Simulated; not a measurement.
# Timings for C2H4AlN: PBE, CCSD(T) and more

C2H4AlN has 8 atoms, and is taken here as neutral and with spin multiplicity 1. A run at the CCSD(T)/def2-TZVPP level (191 basis functions) finished in 50 s, on 2 threads of an Intel Xeon Platinum 8259CL (Cascade Lake). Every run below took under a minute.

Neighbour distances include: Al–N 1.87 Å, Al–C 1.79 Å, C–N 1.29 to 1.40 Å, Al–H 1.57 Å. Single points, computed with an electronic-structure code. Settings: def2-TZVPP (191 functions). Each one ran with 2 threads of an Intel Xeon Platinum 8259CL (Cascade Lake).

| Method | Energy (hartree) | Correlation energy (hartree) | HOMO–LUMO gap (eV) | Wall time | Notes |
| --- | --- | --- | --- | --- | --- |
| PBE-D4 | −375.46760 | – | – | 2.9 s |  |
| r²SCAN-D4 | −375.65999 | – | – | 4.9 s |  |
| B3LYP-D4 | −375.79914 | – | – | 3.9 s |  |
| PBE0-D4 | −375.49059 | – | 4.26 | 4.3 s |  |
| ωB97M-V | −375.68565 | – | – | 12 s |  |
| CCSD(T) | −375.04049 | −0.66611 | – | 50 s | 8 frozen orbitals |

On like hardware and at like settings, r²SCAN-D4 took about 1.7 times as long as PBE-D4, ωB97M-V about 4.0 times and CCSD(T) about 17 times.

The CCSD(T) run was launched with `dft run in.yaml --threads 2 --pin off --events-out ev --progress --plain --max-ram 4352MiB`.

Each time is the wall time of a single run on a host shared with other jobs, which makes it rough. The program was a development build of December 2026, and later builds may differ in speed. Unless noted, its times include a search for a lower state from other starts. Results belong to these settings; their convergence is not shown here.
